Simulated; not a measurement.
# How long does CCSD(T) take for AsNH6?

AsNH6 (SMILES N.[AsH3]) has 8 atoms, and is taken here as neutral and with spin multiplicity 1. A run at the CCSD(T)/def2-TZVPPD level (193 basis functions) took 50 s, on 4 threads of an Arm Neoverse V1.

Neighbour distances: As–H 1.52 to 1.53 Å, N–H 1.01 Å. No bond of normal length joins NH3 and AsH3, which come within 3.17 Å. Single points, computed with an electronic-structure code. Each run used 4 threads of an Arm Neoverse V1.

| Method | Basis | Energy (hartree) | Correlation energy (hartree) | HOMO–LUMO gap (eV) | Wall time | Notes |
| --- | --- | --- | --- | --- | --- | --- |
| PBE-D4 | def2-TZVPPD (193 functions) | −2293.83572 | – | – | 1.6 s |  |
| revPBE-D4 | def2-TZVPPD (193 functions) | −2294.06545 | – | – | 1.1 s |  |
| B97M-V | def2-TZVPPD (193 functions) | −2293.82728 | – | – | 4.9 s |  |
| r²SCAN-D4 | def2-TZVPPD (193 functions) | −2294.20344 | – | – | 2.5 s |  |
| HF | STO-3G (29 functions) | −2266.46239 | – | – | 0.10 s |  |
| HSE06-D4 | def2-TZVPPD (193 functions) | −2293.90580 | – | – | 5.5 s |  |
| PBE0-D4 | def2-TZVPPD (193 functions) | −2293.90801 | – | 7.26 | 1.7 s |  |
| ωB97M-V | def2-TZVPPD (193 functions) | −2294.07798 | – | – | 6.0 s |  |
| B2PLYP | def2-TZVPPD (193 functions) | −2293.82551 | – | – | 4.0 s | 10 frozen orbitals |
| MP2 | def2-QZVPPD (356 functions) | −2293.02695 | −0.82540 | – | 15 s | 10 frozen orbitals |
| CCSD(T) | def2-TZVPPD (193 functions) | −2292.72982 | −0.57603 | – | 50 s | 10 frozen orbitals |

With matching settings and hardware, ωB97M-V/def2-TZVPPD took about 3.9 times as long as PBE-D4/def2-TZVPPD, B2PLYP/def2-TZVPPD about 2.5 times and CCSD(T)/def2-TZVPPD about 32 times. No ratio to PBE-D4/def2-TZVPPD is drawn for HSE06-D4/def2-TZVPPD or MP2/def2-QZVPPD, because of different settings or possibly different loads on the hosts.

The CCSD(T)/def2-TZVPPD run was launched with `dft run in.yaml --threads 4 --pin off --events-out ev --progress --plain --max-ram 9574MiB`.

Times are wall-clock times, each measured once on a shared host, where other jobs can slow it. The times of the program are those of a development build of December 2026. Unless noted, its times include a search for a lower state from other starts. Results belong to these settings; their convergence is not shown here.
